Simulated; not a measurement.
# What r²SCAN and PBE0 cost for C2H7Si

C2H7Si (SMILES C[SiH+]C) has 10 atoms, and is taken here with a charge of +1 and with spin multiplicity 3, which need not be its ground state. A run at the PBE0/def2-TZVPD level (180 basis functions) finished in 72 s, on 1 thread of an Intel Xeon at 2.5 GHz (Skylake/Cascade Lake). Every run below took under five minutes.

Neighbour distances: Si–C 1.82 Å, Si–H 1.48 Å, C–H 1.10 to 1.11 Å. Single point, run with an electronic-structure code. Settings: def2-TZVPD (180 functions); unrestricted. PBE0 took 72 s on 1 thread of an Intel Xeon at 2.5 GHz (Skylake/Cascade Lake). Result: energy −369.26287 hartree.

Another geometry was used too. Neighbour distances: Si–C 1.87 Å, Si–H 1.46 Å, C–H 1.09 Å. Single point, computed with an electronic-structure code. Settings: def2-SVP (81 functions); unrestricted; no search from other starts. r²SCAN-D4 took 14 s on 1 thread of an Intel Xeon at 2.5 GHz (Skylake/Cascade Lake). Result: energy −369.22269 hartree.

A busy host probably lengthened the run of r²SCAN-D4.

The PBE0/def2-TZVPD run was launched with `dft run input.yaml --threads 1 --pin off --max-ram 2610MiB --events-out events.jsonl --progress --plain --runs-dir runs`.

Times are wall-clock times, each measured once on a host shared with other jobs, which makes it rough. The times of the program are those of a development build of December 2026. Unless noted, its times include a search for a lower state from other starts. Results belong to these settings; their convergence is not shown here.
